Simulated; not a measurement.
# How long does CCSD(T) take for CH3AlCl?

CH3AlCl has 6 atoms, and is taken here with a charge of −1 and with spin multiplicity 1. A run at the CCSD(T)/def2-TZVPPD level (187 basis functions) needed 84 s, on 2 threads of an Arm Neoverse V1. Every run below took under five minutes.

Neighbour distances: Al–C 1.76 Å, Cl–H 1.30 Å, Al–H 1.61 Å, C–H 1.09 Å. No bond of normal length joins CH2Al and HCl, which come within 3.12 Å. Single points, computed with an electronic-structure code. Settings: def2-TZVPPD (187 functions). Each run used 2 threads of an Arm Neoverse V1.

| Method | Energy (hartree) | Correlation energy (hartree) | HOMO–LUMO gap (eV) | Wall time | Notes |
| --- | --- | --- | --- | --- | --- |
| PBE-D4 | −742.09790 | – | – | 2.7 s |  |
| r²SCAN-D4 | −742.38421 | – | – | 5.5 s |  |
| B3LYP-D4 | −742.51992 | – | – | 3.8 s |  |
| PBE0-D4 | −742.14687 | – | 2.67 | 3.2 s |  |
| ωB97M-V | −742.39242 | – | – | 12 s |  |
| CCSD(T) | −741.46261 | −0.55543 | – | 84 s | 11 frozen orbitals |

At the same numerical settings on the same kind of machine, r²SCAN-D4 took about 2.1 times as long as PBE-D4, ωB97M-V about 4.3 times and CCSD(T) about 31 times. The highest filled level lies above zero in at least one run, where the extra charge is then held only by the finite basis.

The CCSD(T) run was launched with `dft run in.yaml --threads 2 --pin off --events-out ev --progress --plain --max-ram 4352MiB`.

Times are wall-clock times, each measured once on a host shared with other jobs, which makes it rough. The program was a development build of December 2026, and later builds may differ in speed. Unless noted, its times include a search for a lower state from other starts. The results hold for the settings shown, and need not be converged.
